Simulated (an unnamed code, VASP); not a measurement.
# Timings for V16: r²SCAN

The system is an interface cell of composition V16. A relaxation of the atoms and part of the cell at the r²SCAN+rVV10 level (16 atoms, 16×10×4 k mesh) needed 3.8 min in the unnamed code, on 4 threads of an AMD EPYC 9R45 (Zen 5).

Starting cell: 16 atoms, edges of 2.578, 4.210 and 19.404 Å, angles of 90°. Relaxation of the atoms and part of the cell, computed with the unnamed code. Further output: fields on a grid. Settings: plane waves to 500 eV with PAW (an earlier set); a 16×10×4 k mesh; no spin polarisation. r²SCAN+rVV10 took 3.8 min on 4 threads of an AMD EPYC 9R45 (Zen 5). Result: no gap.

Another structure of this composition, at the start: 16 atoms, edges of 2.596, 4.239 and 20.066 Å, angles of 90°. Relaxation of the atoms, run with VASP 6.6.1. Settings: plane waves to 450 eV with PAW (V_sv); a 9×5×2 k mesh; no spin polarisation; PBE. Result: no gap.

The r²SCAN+rVV10 run was launched with `dft run input.yaml --threads 4 --pin off --max-ram 10240MiB --backend cpu --events-out ev --progress --plain --runs-dir out`.

Each time is the wall time of a single run on a host shared with other jobs, which makes it rough. The unnamed code was a development build of December 2026, and later builds may differ in speed. Results belong to these settings; their convergence is not shown here.
